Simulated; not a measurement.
# How long does CCSD(T) take for AlBH2F2?

AlBH2F2 (SMILES F[BH][AlH][F]) has 6 atoms, and is taken here as neutral and with spin multiplicity 1. A run at the CCSD(T)/def2-TZVPP level (163 basis functions) needed 26 s, on 2 threads of an Arm Neoverse V2.

Neighbour distances include: Al–F 1.66 Å, Al–B 2.16 Å, B–F 1.33 Å, Al–H 1.58 Å. Single points, computed with an electronic-structure code. Hardware for each run: 2 threads of an Arm Neoverse V2.

| Method | Basis | Energy (hartree) | Correlation energy (hartree) | HOMO–LUMO gap (eV) | Dipole (D) | Wall time | Notes |
| --- | --- | --- | --- | --- | --- | --- | --- |
| BLYP-D4 | def2-TZVPP (163 functions) | −468.34965 | – | 3.41 | – | 1.4 s |  |
| revPBE-D4 | def2-TZVPP (163 functions) | −468.23820 | – | 3.39 | – | 1.3 s |  |
| B97M-V | def2-TZVPP (163 functions) | −468.24209 | – | 3.74 | – | 6.5 s |  |
| r²SCAN-D4 | def2-TZVPP (163 functions) | −468.23362 | – | 3.88 | 1.28 | 2.9 s | also forces |
| CAM-B3LYP-D4 | def2-TZVPP (163 functions) | −468.31363 | – | 8.03 | – | 1.9 s |  |
| HSE06-D4 | def2-TZVPP (163 functions) | −468.00369 | – | 4.77 | – | 1.9 s |  |
| PBE0-D4 | def2-TZVPP (163 functions) | −468.01991 | – | 5.56 | – | 1.6 s |  |
| PBE-QIDH | def2-TZVPP (163 functions) | −467.90359 | – | – | – | 3.1 s | 8 frozen orbitals |
| MP2 | def2-QZVPP (301 functions) | −467.59866 | −0.72963 | – | – | 8.0 s | 8 frozen orbitals |
| RPA@PBE | def2-TZVPP (163 functions) | −467.86797 | −1.06738 | – | – | 2.8 s | 8 frozen orbitals |
| CCSD(T) | def2-TZVPP (163 functions) | −467.56089 | −0.70992 | – | – | 26 s | 8 frozen orbitals |

On like hardware and at like settings, PBE-QIDH/def2-TZVPP took about 2.2 times as long as BLYP-D4/def2-TZVPP, RPA@PBE/def2-TZVPP about 1.9 times and CCSD(T)/def2-TZVPP about 18 times. No ratio to BLYP-D4/def2-TZVPP is drawn for r²SCAN-D4/def2-TZVPP or MP2/def2-QZVPP, since the runs differ in settings.

The CCSD(T)/def2-TZVPP run was launched with `dft run in.yaml --threads 2 --pin off --events-out ev --progress --plain --max-ram 4352MiB`.

Times are wall-clock times, each measured once on a shared host, where other jobs can slow it. The times of the program are those of a development build of December 2026. Unless noted, its times include a search for a lower state from other starts. The results hold for the settings shown, and need not be converged.
